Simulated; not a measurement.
# The cost of calculations on BSiH4F

BSiH4F has 7 atoms, and is taken here with a charge of +1 and with spin multiplicity 2. A run at the CCSD(T)/def2-TZVPP level (160 basis functions) needed 39 s, on 2 threads of an Intel Xeon Platinum 8488C (Sapphire Rapids).

Neighbour distances: Si–F 1.61 Å, B–Si 2.00 Å, Si–H 1.49 Å, B–H 1.19 to 1.20 Å. Single points, computed with an electronic-structure code. Settings: unrestricted. Hardware for each run: 2 threads of an Intel Xeon Platinum 8488C (Sapphire Rapids).

| Method | Basis | Energy (hartree) | Correlation energy (hartree) | Wall time | Notes |
| --- | --- | --- | --- | --- | --- |
| PBE-D4 | def2-TZVPP (160 functions) | −415.97643 | – | 1.9 s |  |
| r²SCAN-D4 | def2-TZVPP (160 functions) | −416.18099 | – | 3.5 s |  |
| B3LYP-D4 | def2-TZVPP (160 functions) | −416.30253 | – | 2.9 s |  |
| PBE0-D4 | def2-TZVPP (160 functions) | −416.00712 | – | 2.8 s |  |
| ωB97M-V | def2-TZVPP (160 functions) | −416.18850 | – | 7.5 s |  |
| B2PLYP | def2-TZVPP (160 functions) | −416.06087 | – | 5.5 s | 7 frozen orbitals |
| MP2 | def2-QZVPP (304 functions) | −415.59323 | −0.48409 | 15 s | 7 frozen orbitals |
| CCSD(T) | def2-TZVPP (160 functions) | −415.58995 | −0.49673 | 39 s | 7 frozen orbitals |

No ratio to PBE-D4/def2-TZVPP is drawn for the higher levels, because of different settings or searches for a lower state.

The CCSD(T)/def2-TZVPP run was launched with `dft run in.yaml --threads 2 --pin off --events-out ev --progress --plain --max-ram 4352MiB`.

Times are wall-clock times, each measured once on a shared host, where other jobs can slow it. The times of the program are those of a development build of December 2026. Unless noted, its times include a search for a lower state from other starts. The results hold for the settings shown, and need not be converged.
